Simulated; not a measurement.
# Timings for C3H10NPSi: HF and r²SCAN

C3H10NPSi (SMILES P[SiH2]NC1CC1) has 16 atoms, and is taken here as neutral and with spin multiplicity 1. A run at the r²SCAN-D4/def2-SVP level (142 basis functions) needed 1.8 s, on 4 threads of an Arm Neoverse V2. Every run below took under ten seconds.

Neighbour distances include: Si–P 2.26 Å, Si–N 1.73 Å, C–N 1.43 Å, C–C 1.49 to 1.50 Å. Single points, computed with an electronic-structure code. Each one ran with 4 threads of an Arm Neoverse V2.

| Method | Basis | Energy (hartree) | Wall time | Notes |
| --- | --- | --- | --- | --- |
| r²SCAN-D4 | def2-SVP (142 functions) | −805.43075 | 1.8 s | no search from other starts |
| HF | STO-3G (48 functions) | −794.28281 | 0.14 s |  |

No cost ratio is given, since the runs differ in settings.

The r²SCAN-D4/def2-SVP run was launched with `dft run input.yaml --threads 4 --pin off --max-ram 7830MiB --events-out events.jsonl --progress --plain --runs-dir runs`.

Times are wall-clock times, each measured once on a host shared with other jobs, which makes it rough. The times of the program are those of a development build of December 2026. Unless noted, its times include a search for a lower state from other starts. The results hold for the settings shown, and need not be converged.
